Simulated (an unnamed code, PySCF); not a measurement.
# What r²SCAN and CCSD(T) cost for C6H7F3

C6H7F3 (SMILES FC(F)(F)C=C1CCC1) has 16 atoms, and is taken here as neutral and with spin multiplicity 1. A run at the CCSD(T)/def2-SVP level (161 basis functions) needed 65 s in the unnamed code, on 4 threads of an Arm Neoverse V2. Every run below took under five minutes.

Neighbour distances: C–F 1.34 Å, C–C 1.33 to 1.55 Å, C–H 1.09 to 1.10 Å. Single points, computed with the unnamed code. Each one ran with 4 threads of an Arm Neoverse V2.

| Method | Basis | Energy (hartree) | Correlation energy (hartree) | Wall time | Notes |
| --- | --- | --- | --- | --- | --- |
| MP2 | def2-TZVPP (377 functions) | −531.49919 | −1.71484 | 9.9 s | 9 frozen orbitals |
| CCSD(T) | def2-SVP (161 functions) | −530.60790 | −1.44984 | 65 s | 9 frozen orbitals |

No ratio is drawn from the two times, since the runs differ in settings.

Another geometry was used too. Neighbour distances: C–F 1.34 to 1.35 Å, C–C 1.32 to 1.54 Å, C–H 1.08 to 1.09 Å. TDDFT calculation with polarisability and fields on a grid, run with PySCF 2.14.0 (with in-house routines). Settings: def2-SVPD (245 functions); density fitting; PBE0 (6 singlets and 2 triplets). Result: lowest singlet excitation 6.70 eV, HOMO–LUMO gap 7.14 eV.

Neighbour distances: C–F 1.34 to 1.35 Å, C–C 1.32 to 1.54 Å, C–H 1.08 to 1.09 Å. Single point, run with the unnamed code. Settings: def2-SVP (161 functions); no search from other starts. r²SCAN-D4 took 1.9 s on 4 threads of an Arm Neoverse V2. Result: energy −531.68247 hartree.

The CCSD(T)/def2-SVP run was launched with `dft run input.yaml --threads 4 --pin off --max-ram 7830MiB --events-out events.jsonl --progress --plain --runs-dir runs`.

Times are wall-clock times, each measured once on a shared host, where other jobs can slow it. The unnamed code was a development build of December 2026, and later builds may differ in speed. Unless noted, its times include a search for a lower state from other starts. Results belong to these settings; their convergence is not shown here.
